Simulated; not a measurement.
# What PBE and PBE0 cost for C10H16CuN2O2

C10H16CuN2O2 has 31 atoms, and is taken here with a charge of +1 and with spin multiplicity 1. A run at the PBE0-D4/def2-TZVP level (575 basis functions) finished in 13 s, on one NVIDIA H100 GPU and 2 threads of an AMD EPYC 7R13 (Zen 3).

Neighbour distances include: Cu–O 1.97 Å, Cu–N 1.95 Å, C–O 1.28 Å, C–N 1.33 Å. Single points, computed with an electronic-structure code. Settings: def2-TZVP (575 functions); no search from other starts; density fitting. Each run used one NVIDIA H100 GPU and 2 threads of an AMD EPYC 7R13 (Zen 3).

| Method | Energy (hartree) | HOMO–LUMO gap (eV) | Wall time | Notes |
| --- | --- | --- | --- | --- |
| PBE-D4 | −2290.24976 | 0.14 | 8.0 s | started from an earlier run |
| HF | −2285.54097 | 7.99 | 4.1 s | started from an earlier run |
| PBE0-D4 | −2290.24246 | 1.64 | 13 s |  |

No ratio to PBE-D4 is drawn for PBE0-D4, since the runs differ in settings.

The PBE0-D4 run was launched with `dft run in.yaml --threads 2 --pin off --events-out ev --progress --plain --max-ram 32768MiB --backend cuda --devices 0, --max-vram 18GiB`.

Each time is the wall time of a single run on a host shared with other jobs, which makes it rough. Other jobs may have used the GPU too. The times of the program are those of a development build of December 2026. The results hold for the settings shown, and need not be converged.
